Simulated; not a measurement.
# Timings for C2H8O2Si: PBE, PBE0 and more

C2H8O2Si has 13 atoms, and is taken here with a charge of +1 and with spin multiplicity 2. A run at the PBE0-D4/def2-TZVP level (209 basis functions) took 8.5 s, on 2 threads of an AMD EPYC 7R13 (Zen 3). Every run below took under a minute.

Neighbour distances: Si–O 1.69 Å, Si–C 1.87 Å, O–H 0.97 Å, C–H 1.11 Å. Single points, run with an electronic-structure code. Settings: def2-TZVP (209 functions); unrestricted; no search from other starts. Hardware for each run: 2 threads of an AMD EPYC 7R13 (Zen 3).

| Method | Energy (hartree) | Wall time | Notes |
| --- | --- | --- | --- |
| PBE-D4 | −520.42711 | 5.0 s | started from an earlier run |
| BHLYP-D4 | −520.69914 | 11 s | started from an earlier run |
| PBE0-D4 | −520.45147 | 8.5 s |  |

No ratio to PBE-D4 is drawn for BHLYP-D4 or PBE0-D4, because of different settings or a start from an earlier run.

The PBE0-D4 run was launched with `dft run in.yaml --threads 2 --pin off --events-out ev --progress --plain --max-ram 32768MiB --backend cpu`.

Each time is the wall time of a single run on a host shared with other jobs, which makes it rough. The times of the program are those of a development build of December 2026. The results hold for the settings shown, and need not be converged.
